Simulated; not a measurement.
# The cost of calculations on Al3H3O6

Al3H3O6 has 12 atoms, and is taken here as neutral and with spin multiplicity 3, which need not be its ground state. A run at the PBE0-D4/def2-TZVP level (315 basis functions) needed 11 s, on 4 threads of an AMD EPYC 9R45 (Zen 5). Every run below took under a minute.

Neighbour distances: Al–O 1.69 to 1.88 Å, O–O 1.59 Å, Al–H 1.56 Å, O–H 0.96 Å. Single points, computed with an electronic-structure code. Settings: def2-TZVP (315 functions); unrestricted; no search from other starts. Hardware for each run: 4 threads of an AMD EPYC 9R45 (Zen 5).

| Method | Energy (hartree) | Wall time | Notes |
| --- | --- | --- | --- |
| PBE-D4 | −1180.09506 | 3.3 s | started from an earlier run |
| r²SCAN-D4 | −1180.68877 | 6.0 s | started from an earlier run |
| PBE0-D4 | −1180.14257 | 11 s |  |

No ratio to PBE-D4 is drawn for r²SCAN-D4 or PBE0-D4, because of different settings or a start from an earlier run.

The PBE0-D4 run was launched with `dft run in.yaml --threads 4 --pin off --events-out ev --progress --plain --max-ram 4787MiB`.

Each time is the wall time of a single run on a shared host, where other jobs can slow it. The program was a development build of December 2026, and later builds may differ in speed. Results belong to these settings; their convergence is not shown here.
